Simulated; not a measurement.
# What PBE and CCSD(T) cost for GeSiH2SCl2F2

GeSiH2SCl2F2 (SMILES F[Si](F)(Cl)[S][GeH2][Cl]) has 9 atoms, and is taken here as neutral and with spin multiplicity 1. A run at the CCSD(T)/def2-TZVPP level (306 basis functions) took 9.5 s, on one NVIDIA H100 GPU and 2 threads of an AMD EPYC 7R13 (Zen 3). Every run below took under ten seconds.

Neighbour distances include: Ge–Cl 2.14 Å, Ge–S 2.23 Å, Si–Cl 2.02 Å, Si–S 2.09 Å. Single points, run with an electronic-structure code. Each run used one NVIDIA H100 GPU and 2 threads of an AMD EPYC 7R13 (Zen 3).

| Method | Basis | Energy (hartree) | Correlation energy (hartree) | HOMO–LUMO gap (eV) | Dipole (D) | Wall time | Notes |
| --- | --- | --- | --- | --- | --- | --- | --- |
| PBE-D4 | def2-TZVPP (306 functions) | −3885.22618 | – | 5.16 | 2.52 | 2.2 s | also forces |
| r²SCAN-D4 | def2-TZVPP (306 functions) | −3886.22352 | – | 5.73 | 2.60 | 2.8 s | also forces |
| B3LYP-D4 | def2-TZVPP (306 functions) | −3886.54264 | – | 6.80 | 2.67 | 2.5 s | also forces |
| PBE0-D4 | def2-TZVPP (306 functions) | −3885.41478 | – | 7.36 | – | 2.0 s |  |
| ωB97X-V | def2-TZVPP (306 functions) | −3885.91737 | – | 11.84 | – | 3.0 s |  |
| B2PLYP | def2-TZVPP (306 functions) | −3885.44085 | – | – | – | 2.9 s | 31 frozen orbitals |
| MP2 | def2-QZVPP (543 functions) | −3883.20316 | −1.78751 | – | – | 5.0 s | 31 frozen orbitals |
| CCSD(T) | def2-TZVPP (306 functions) | −3882.83214 | −1.51420 | – | – | 9.5 s | 31 frozen orbitals |

No ratio to PBE-D4/def2-TZVPP is drawn for the higher levels, because of different settings or a GPU on a shared host.

The CCSD(T)/def2-TZVPP run was launched with `dft run in.yaml --threads 2 --pin off --events-out ev --progress --plain --max-ram 22528MiB --backend cuda --devices 0, --max-vram 18GiB`.

Each time is the wall time of a single run on a host shared with other jobs, which makes it rough. Other jobs may have used the GPU too. The times of the program are those of a development build of December 2026. Unless noted, its times include a search for a lower state from other starts. The results hold for the settings shown, and need not be converged.
